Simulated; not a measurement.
# How long does r²SCAN take for CHS2Sn?

CHS2Sn (SMILES S=[CH][Sn]=[S]) has 5 atoms, and is taken here as neutral and with spin multiplicity 2. A run at the r²SCAN-D4/def2-SVP level (81 basis functions) took 13 s, on 1 thread of an AMD EPYC (Zen 3).

Neighbour distances: Sn–S 2.29 Å, Sn–C 2.36 Å, C–S 1.60 Å, C–H 1.09 Å. Single points, run with an electronic-structure code. Settings: unrestricted. Hardware for each run: 1 thread of an AMD EPYC (Zen 3).
- r²SCAN-D4 (def2-SVP, 81 functions; no search from other starts; core potential): 13 s; energy −1049.08664 hartree
- HF (STO-3G, 51 functions): 48 s; energy −6787.57266 hartree

No ratio is drawn from the two times, since the runs differ in settings. ⟨S²⟩ of the unrestricted determinant reaches 1.38, against 0.75 for a pure spin state.

The r²SCAN-D4/def2-SVP run was launched with `dft run input.yaml --threads 1 --pin off --max-ram 2610MiB --events-out events.jsonl --progress --plain --runs-dir runs`.

Times are wall-clock times, each measured once on a shared host, where other jobs can slow it. The program was a development build of December 2026, and later builds may differ in speed. Unless noted, its times include a search for a lower state from other starts. Results belong to these settings; their convergence is not shown here.
